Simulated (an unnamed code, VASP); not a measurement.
# The cost of calculations on YHg3

The system is a crystal of composition YHg3. A run at the HSE06 level (4 atoms, 2×2×2 k mesh) needed 6.1 min in VASP, with 1 MPI rank on an Intel Xeon Platinum 8488C (Sapphire Rapids).

Starting cell: 4 atoms, space group Pm-3m, edges of 4.655 Å, angles of 90°, 25.22 Å³ per atom. Relaxation of cell and atoms, computed with the unnamed code. Further output: DOS, Bader charges, populations and fields on a grid. Settings: plane waves to 500 eV with PAW; a 7×7×7 k mesh; no spin polarisation; started from an earlier run; r²SCAN. Result: relaxed volume 23.90 Å³/atom, no gap.

Another cell: 4 atoms, space group Pm-3m, edges of 4.506 Å, angles of 90°, 22.87 Å³ per atom. Single point, computed with VASP 6.6.1. Settings: plane waves to 400 eV with PAW (Hg, Y_sv); a 2×2×2 k mesh; no spin polarisation. HSE06 took 6.1 min with 1 MPI rank on an Intel Xeon Platinum 8488C (Sapphire Rapids). Result: no gap, pressure 1.1 GPa.

The time of HSE06 includes a first step with PBE, which took 11 s. A busy host probably lengthened the run of HSE06.

Each step of the HSE06 run was launched with `mpirun -np 1 vasp_std > vasp.out`.

Times are wall-clock times, each measured once on a shared host, where other jobs can slow it. The 2×2×2 mesh is coarse, and a denser one would cost more. The results hold for the settings shown, and need not be converged.
